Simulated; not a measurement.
# Timings for PdF4: PBEsol and r²SCAN

The system is a crystal of composition PdF4. A relaxation of cell and atoms at the r²SCAN+rVV10 level (5 atoms, 8×8×8 k mesh) finished in 6.8 s, on 2 threads of an AMD EPYC 9B45 (Zen 5).

Starting cell: 5 atoms, space group Im-3m, edges of 4.153 Å, angles of 109.5°, 11.03 Å³ per atom. Relaxation of cell and atoms, computed with an electronic-structure code. Settings: plane waves to 500 eV with PAW; an 8×8×8 k mesh; no spin polarisation. r²SCAN+rVV10 took 6.8 s on 2 threads of an AMD EPYC 9B45 (Zen 5). Result: relaxed volume 10.87 Å³/atom, no gap.

Starting cell: 5 atoms, space group Im-3m, edges of 4.317 Å, angles of 109.5°, 12.39 Å³ per atom. Relaxation of cell and atoms, run with an electronic-structure code. Further output: fields on a grid. Settings: plane waves to 420 eV with PAW; a 6×6×6 k mesh; no spin polarisation. PBEsol took 2.2 s on 2 threads of an AMD EPYC 9B45 (Zen 5). Result: relaxed volume 11.03 Å³/atom, no gap.

The r²SCAN+rVV10 run was launched with `dft run input.yaml --threads 2 --pin off --max-ram 2211MiB --backend cpu --events-out ev --progress --plain --runs-dir out`.

Times are wall-clock times, each measured once on a shared host, where other jobs can slow it. The times of the program are those of a development build of December 2026. The results hold for the settings shown, and need not be converged.
